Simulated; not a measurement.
# What r²SCAN and HSE06 cost for CuB64P64

The system is a supercell of composition CuB64P64 with a charge of +1 per cell. A run at the HSE06 level (129 atoms, 1×1×1 shifted k mesh) finished in 22 s, on one NVIDIA H100 GPU and 4 threads of an AMD EPYC 7R13 (Zen 3).

Cell: 129 atoms, edges of 12.864 Å, angles of 60°, 11.67 Å³ per atom. Single points with forces, computed with an electronic-structure code. Settings: a 1×1×1 shifted k mesh; no spin polarisation. Hardware for each run: one NVIDIA H100 GPU and 4 threads of an AMD EPYC 7R13 (Zen 3).
- r²SCAN (plane waves to 500 eV with PAW (an earlier set)): 4.7 s; gap 1.76 eV, largest force 0.097 eV/Å
- HSE06 (plane waves to 420 eV with PAW (an earlier set)): 22 s; gap 2.37 eV, largest force 0.061 eV/Å

No ratio is drawn from the two times, since the runs differ in settings.

Each time is the wall time of a single run on a host shared with other jobs, which makes it rough. Other jobs may have used the GPU too. The program was a development build of December 2026, and later builds may differ in speed. Gaps lie between the cell's highest filled and lowest empty level on the k mesh. The results hold for the settings shown, and need not be converged.
